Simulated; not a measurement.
# Timings for C2H7AlOSi: PBE, B3LYP and more

C2H7AlOSi (SMILES C=[CH][AlH][SiH2]O) has 12 atoms, and is taken here as neutral and with spin multiplicity 1. A geometry optimisation at the B3LYP/STO-3G level (40 basis functions) needed 74 s, on 1 thread of an Intel Xeon Platinum 8375C (Ice Lake). Every run below took under five minutes.

Neighbour distances at the start include: Al–Si 2.42 Å, Si–O 1.66 Å, Al–C 1.95 Å, C–C 1.30 Å. Geometry optimisations, run with an electronic-structure code.
- BLYP (def2-SVP, 113 functions): 51 s on 2 threads of an Arm Neoverse V1; energy −687.20710 hartree, dipole 2.25 D
- PBE-D4 (def2-SVP, 113 functions): 69 s on 2 threads of an Arm Neoverse V1; energy −686.80071 hartree, dipole 1.74 D
- B3LYP (STO-3G, 40 functions; unrestricted): 74 s on 1 thread of an Intel Xeon Platinum 8375C (Ice Lake); energy −679.27869 hartree, dipole 1.74 D

No ratio to PBE-D4/def2-SVP is drawn for B3LYP/STO-3G, since the runs differ in hardware and settings.

The B3LYP/STO-3G run was launched with `dft run input.yaml --threads 1 --pin off --max-ram 2048MiB --backend cpu --events-out ev --progress --plain --runs-dir out`.

Each time is the wall time of a single run on a host shared with other jobs, which makes it rough. The times of the program are those of a development build of December 2026. Unless noted, its times include a search for a lower state from other starts. The results hold for the settings shown, and need not be converged.
